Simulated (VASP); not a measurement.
# The cost of calculations on TmCd

The system is a crystal of composition TmCd. A run at the r²SCAN level (2 atoms, 7×7×7 k mesh) needed 5.7 min in VASP, with 1 MPI rank on an Intel Xeon Platinum 8375C (Ice Lake).

Cell: 2 atoms, space group Pm-3m, edges of 3.645 Å, angles of 90°, 24.21 Å³ per atom. Single points with populations, run with VASP 6.6.1. Settings: a 7×7×7 k mesh; spin-polarised. Each one ran with 1 MPI rank on an Intel Xeon Platinum 8375C (Ice Lake).
- PBE (plane waves to 600 eV with PAW (Cd, Tm)): 76 s; no gap, pressure 5.8 GPa, net moment 1.34 μB
- RPBE (plane waves to 600 eV with PAW (Cd, Tm)): 89 s; no gap, pressure 6.5 GPa, net moment 1.34 μB
- r²SCAN (plane waves to 800 eV with PAW (Cd, Tm); also fields on a grid): 5.7 min; no gap, pressure 4.2 GPa, net moment 1.54 μB

No ratio to PBE is drawn for r²SCAN, since the runs differ in settings. The time of r²SCAN includes a first step with PBE, which took 1.7 min.

Each step of the r²SCAN run was launched with `mpirun -np 1 vasp_std > vasp.out`.

Each time is the wall time of a single run on a shared host, where other jobs can slow it. Some runs may not have reached the lowest state. The results hold for the settings shown, and need not be converged.
